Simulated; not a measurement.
# What PBE and r²SCAN cost for CaSnSiO5

The system is a periodic cell of composition CaSnSiO5. A run at the r²SCAN level (16 atoms, 4×4×3 k mesh) took 79 s, on 1 thread of an Arm Neoverse V1. Every run below took under five minutes.

Cell: 16 atoms, space group P-1, edges of 5.633, 5.644 and 7.264 Å, angles of 104°, 103.8° and 106.1°, 12.72 Å³ per atom. Single points with forces, stress, populations and field gradients, run with an electronic-structure code. Settings: a 4×4×3 k mesh; no spin polarisation. Each run used 1 thread of an Arm Neoverse V1.

| Method | Basis | Gap (eV) | Pressure (GPa) | Largest force (eV/Å) | Wall time |
| --- | --- | --- | --- | --- | --- |
| PBE | PAW, 420 eV | 3.19 | −0.8 | 0.056 | 39 s |
| r²SCAN | PAW, 500 eV | 3.83 | −6.5 | 0.398 | 79 s |

No ratio is drawn from the two times, since the runs differ in settings.

The r²SCAN run was launched with `dft run input.yaml --threads 1 --pin off --max-ram 2560MiB --backend cpu --events-out ev --progress --plain --runs-dir out`.

Each time is the wall time of a single run on a host shared with other jobs, which makes it rough. The program was a development build of December 2026, and later builds may differ in speed. Gaps are read on the k mesh, which can miss the band edges. The results hold for the settings shown, and need not be converged.
